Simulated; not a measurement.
# AlBHF at 12 levels of theory: results, times and hardware

AlBHF has 4 atoms, and is taken here as neutral and with spin multiplicity 3, which need not be its ground state. A run at the CCSDT(Q)/cc-pVDZ level (51 basis functions) finished in 71 s, on 1 thread of an Arm Neoverse V1. Every run below took under five minutes.

Neighbour distances: Al–B 2.11 Å, B–F 1.33 Å, B–H 1.20 Å. Single points, computed with an electronic-structure code. Each one ran with 1 thread of an Arm Neoverse V1.

| Method | Basis | Energy (hartree) | Correlation energy (hartree) | Dipole (D) | Wall time | Notes |
| --- | --- | --- | --- | --- | --- | --- |
| PBE | cc-pVDZ (51 functions) | −367.40469 | – | – | 2.8 s | unrestricted |
| r²SCAN | cc-pVDZ (51 functions) | −367.59069 | – | 1.50 | 7.0 s | unrestricted; also forces |
| HF | cc-pVDZ (51 functions) | −366.59399 | – | – | 1.1 s | unrestricted |
| B3LYP | cc-pVDZ (51 functions) | −367.69923 | – | – | 2.1 s | unrestricted |
| r²SCANh | cc-pVDZ (51 functions) | −367.58279 | – | – | 4.3 s | unrestricted |
| ωB97X-V | cc-pVDZ (51 functions) | −367.58260 | – | – | 9.5 s | unrestricted |
| B2PLYP | cc-pVDZ (51 functions) | −367.45184 | – | – | 3.0 s | 7 frozen orbitals; unrestricted |
| MP2 | cc-pVDZ (51 functions) | −367.37455 | −0.30143 | – | 1.5 s | 7 frozen orbitals; restricted open-shell; scalar-relativistic |
| RPA@PBE | cc-pVDZ (51 functions) | −367.07553 | −0.51253 | – | 5.5 s | 7 frozen orbitals; unrestricted |
| FIC-NEVPT4(SD)(14,8) | 6-31G (33 functions) | −366.73056 | – | – | 1.8 s | frozen core; restricted open-shell |
| BCCD(T) | cc-pVDZ (51 functions) | −367.41188 | −0.33876 | – | 12 s | 7 frozen orbitals; restricted open-shell; scalar-relativistic; also forces |
| CCSDT(Q) | cc-pVDZ (51 functions) | −366.93162 | −0.33762 | – | 71 s | 7 frozen orbitals; unrestricted |

No ratio to PBE/cc-pVDZ is drawn for the higher levels, because of different settings or searches for a lower state. MP2/cc-pVDZ gives 89 % of the correlation energy of BCCD(T)/cc-pVDZ. The T1 diagnostic reaches 0.055, so coupled cluster is less dependable here than usual.

The CCSDT(Q)/cc-pVDZ run was launched with `dft run in.yaml --threads 1 --pin off --events-out ev --progress --plain --max-ram 2393MiB`.

Times are wall-clock times, each measured once on a shared host, where other jobs can slow it. The times of the program are those of a development build of December 2026. Unless noted, its times include a search for a lower state from other starts. The results hold for the settings shown, and need not be converged.
